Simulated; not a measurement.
# How long does CCSD(T) take for CuSiH3Cl?

CuSiH3Cl (SMILES [Cu+].[SiH3]Cl) has 6 atoms, and is taken here with a charge of +1 and with spin multiplicity 1. A run at the CCSD(T)/def2-TZVPPD level (217 basis functions) needed 50 s, on 4 threads of an Arm Neoverse V1. Every run below took under a minute.

Neighbour distances: Si–Cl 2.17 Å, Si–H 1.47 Å. No bond of normal length joins Cu and SiH3Cl, which come within 3.18 Å. Single points, computed with an electronic-structure code. Settings: def2-TZVPPD (217 functions). Each run used 4 threads of an Arm Neoverse V1.
- PBE-D4: 2.3 s; energy −2391.18969 hartree
- r²SCAN-D4: 4.0 s; energy −2391.69984 hartree
- B3LYP-D4: 2.9 s; energy −2391.88003 hartree
- PBE0-D4: 2.9 s; energy −2391.26740 hartree, HOMO–LUMO gap 3.92 eV
- ωB97M-V: 8.0 s; energy −2391.64742 hartree
- CCSD(T) (19 frozen orbitals): 50 s; energy −2389.73566 hartree, correlation energy −0.78112 hartree

At the same numerical settings on the same kind of machine, r²SCAN-D4 took about 1.7 times as long as PBE-D4, ωB97M-V about 3.5 times and CCSD(T) about 22 times.

The CCSD(T) run was launched with `dft run in.yaml --threads 4 --pin off --events-out ev --progress --plain --max-ram 9574MiB`.

Times are wall-clock times, each measured once on a shared host, where other jobs can slow it. The times of the program are those of a development build of December 2026. Unless noted, its times include a search for a lower state from other starts. Results belong to these settings; their convergence is not shown here.
